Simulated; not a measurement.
How long does HSE06 take for Y32N31H?

The system is a supercell of composition Y32N31H. A run at the HSE06 level (64 atoms, 1×1×1 shifted k mesh) took 15 s, on one NVIDIA GB200 GPU and 8 threads of an Arm Neoverse V2. Every run below took under a minute.

Cell: 64 atoms, edges of 9.713 Å, angles of 90°, 14.32 Å³ per atom. Single points with forces, populations and analysis of states, computed with an electronic-structure code. Settings: a 1×1×1 shifted k mesh; no spin polarisation; symmetry off. Each run used one NVIDIA GB200 GPU and 8 threads of an Arm Neoverse V2.

Method  Basis        Gap (eV)  Largest force (eV/Å)  Wall time
r²SCAN  PAW, 500 eV  0.13      0.044                 3.3 s
HSE06   PAW, 420 eV  0.35      0.077                 15 s

No ratio is drawn from the two times, since the runs differ in settings. At one k point in this cell, the results of HSE06 may be off.

The HSE06 run was launched with:
    dft run in.yaml --threads 8 --pin off --max-ram 118750MiB --runs-dir r --events-out ev --progress --plain --backend cuda --devices 0, --max-vram 170GiB

Each time is the wall time of a single run on a host shared with other jobs, which makes it rough. Other jobs may have used the GPU too. The program was a development build of December 2026, and later builds may differ in speed. Gaps lie between the cell's highest filled and lowest empty level on the k mesh. The results hold for the settings shown, and need not be converged.
